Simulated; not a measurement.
# C3H6F2OSi at 2 levels of theory: results, times and hardware

C3H6F2OSi (SMILES CC(=O)C[SiH](F)F) has 13 atoms, and is taken here as neutral and with spin multiplicity 3, which need not be its ground state. A run at the CCSD(T)/def2-SVP level (132 basis functions) needed 1.9 min, on 4 threads of an Arm Neoverse V1. Every run below took under five minutes.

Neighbour distances include: Si–F 1.62 Å, Si–C 1.87 Å, C–O 1.32 Å, C–C 1.51 to 1.52 Å. Single points, computed with an electronic-structure code. Settings: unrestricted. Hardware for each run: 4 threads of an Arm Neoverse V1.

| Method | Basis | Energy (hartree) | Correlation energy (hartree) | Wall time | Notes |
| --- | --- | --- | --- | --- | --- |
| MP2 | def2-TZVPP (312 functions) | −681.30183 | −1.28574 | 23 s | 11 frozen orbitals |
| CCSD(T) | def2-SVP (132 functions) | −680.51161 | −1.08740 | 1.9 min | 11 frozen orbitals |

No ratio is drawn from the two times, since the runs differ in settings.

The CCSD(T)/def2-SVP run was launched with `dft run input.yaml --threads 4 --pin off --max-ram 7830MiB --events-out events.jsonl --progress --plain --runs-dir runs`.

Times are wall-clock times, each measured once on a shared host, where other jobs can slow it. The times of the program are those of a development build of December 2026. Unless noted, its times include a search for a lower state from other starts. The results hold for the settings shown, and need not be converged.
